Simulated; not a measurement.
# What PBE and CCSD(T) cost for CH4NOSi

CH4NOSi has 8 atoms, and is taken here as neutral and with spin multiplicity 2. A run at the CCSD(T)/def2-TZVPP level (191 basis functions) needed 3.3 min, on 4 threads of an Intel Xeon at 2.5 GHz.

Neighbour distances: Si–O 1.69 Å, C–N 1.16 Å, Si–H 1.47 to 1.48 Å, O–H 0.96 Å. No bond of normal length joins SiH4O and CN, which come within 2.17 Å. Single points, computed with an electronic-structure code. Settings: unrestricted. Hardware for each run: 4 threads of an Intel Xeon at 2.5 GHz.

| Method | Basis | Energy (hartree) | Correlation energy (hartree) | Wall time | Notes |
| --- | --- | --- | --- | --- | --- |
| BLYP-D4 | def2-TZVPP (191 functions) | −459.93601 | – | 3.4 s |  |
| PBE-D4 | def2-TZVPP (191 functions) | −459.61461 | – | 3.7 s |  |
| B97M-V | def2-TZVPP (191 functions) | −459.84643 | – | 12 s |  |
| r²SCAN-D4 | def2-TZVPP (191 functions) | −459.84005 | – | 7.0 s |  |
| HF | STO-3G (28 functions) | −452.78898 | – | 0.35 s |  |
| B3LYP-D4 | def2-TZVPP (191 functions) | −459.99112 | – | 6.5 s |  |
| PBE0-D4 | def2-TZVPP (191 functions) | −459.63585 | – | 6.5 s |  |
| ωB97M-V | def2-TZVPP (191 functions) | −459.87192 | – | 15 s |  |
| B2PLYP | def2-TZVPP (191 functions) | −459.71504 | – | 9.6 s | 8 frozen orbitals |
| MP2 | def2-QZVPP (361 functions) | −459.17901 | −0.72216 | 52 s | 8 frozen orbitals |
| RPA@PBE | def2-TZVPP (191 functions) | −459.53456 | −1.16482 | 10 s | 8 frozen orbitals |
| CCSD(T) | def2-TZVPP (191 functions) | −459.19341 | −0.75334 | 3.3 min | 8 frozen orbitals |

No ratio to PBE-D4/def2-TZVPP is drawn for the higher levels, because of different settings or searches for a lower state. ⟨S²⟩ of the unrestricted determinant reaches 1.16, against 0.75 for a pure spin state. The T1 diagnostic reaches 0.045, so coupled cluster is less dependable here than usual.

The CCSD(T)/def2-TZVPP run was launched with `dft run in.yaml --threads 4 --pin off --events-out ev --progress --plain --max-ram 9574MiB`.

Each time is the wall time of a single run on a shared host, where other jobs can slow it. The program was a development build of December 2026, and later builds may differ in speed. Unless noted, its times include a search for a lower state from other starts. The results hold for the settings shown, and need not be converged.
